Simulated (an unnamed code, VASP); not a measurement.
# How long does HSE06 take for B3Sb2P?

The system is a crystal of composition B3Sb2P. A run at the HSE06 level (6 atoms, 6×6×2 k mesh) finished in 4.1 min in the unnamed code, on 4 threads of an Intel Xeon at 2.5 GHz (Skylake/Cascade Lake).

Cell: 6 atoms, space group P3m1, edges of 3.557, 3.557 and 8.721 Å, angles of 90°, 90° and 120°, 15.92 Å³ per atom. Single points with forces, stress and bands on a path, computed with the unnamed code. Settings: no spin polarisation. Each run used 4 threads of an Intel Xeon at 2.5 GHz (Skylake/Cascade Lake).

| Method | Basis | k mesh | Gap (eV) | Pressure (GPa) | Largest force (eV/Å) | Wall time | Notes |
| --- | --- | --- | --- | --- | --- | --- | --- |
| PBE | PAW, 420 eV | 12×12×4 | 0.53 | 1.3 | 0.078 | 15 s |  |
| r²SCAN | PAW, 500 eV | 12×12×4 | 0.64 | 0.0 | 0.004 | 24 s | also fields on a grid |
| HSE06 | PAW, 420 eV | 6×6×2 | 1.10 | −1.5 | 0.061 | 4.1 min |  |
| PBE0 | PAW, 420 eV | 6×6×2 | 1.76 | −1.6 | 0.073 | 3.1 min |  |

No ratio to PBE is drawn for r²SCAN, HSE06 or PBE0, since the runs differ in settings.

Starting cell: 6 atoms, space group P3m1, edges of 3.570, 3.570 and 8.756 Å, angles of 90°, 90° and 120°, 16.10 Å³ per atom. Relaxation of cell and atoms, run with VASP 6.6.1. Settings: plane waves to 550 eV with PAW (B, P, Sb); a 12×12×4 k mesh; no spin polarisation. r²SCAN result: relaxed volume 15.97 Å³/atom, gap 0.64 eV.

The HSE06 run was launched with `dft run input.yaml --threads 4 --pin off --max-ram 6451MiB --backend cpu --events-out ev --progress --plain --runs-dir out`.

Each time is the wall time of a single run on a shared host, where other jobs can slow it. The times of the unnamed code are those of a development build of December 2026. Gaps are read on the k mesh, which can miss the band edges. Results belong to these settings; their convergence is not shown here.
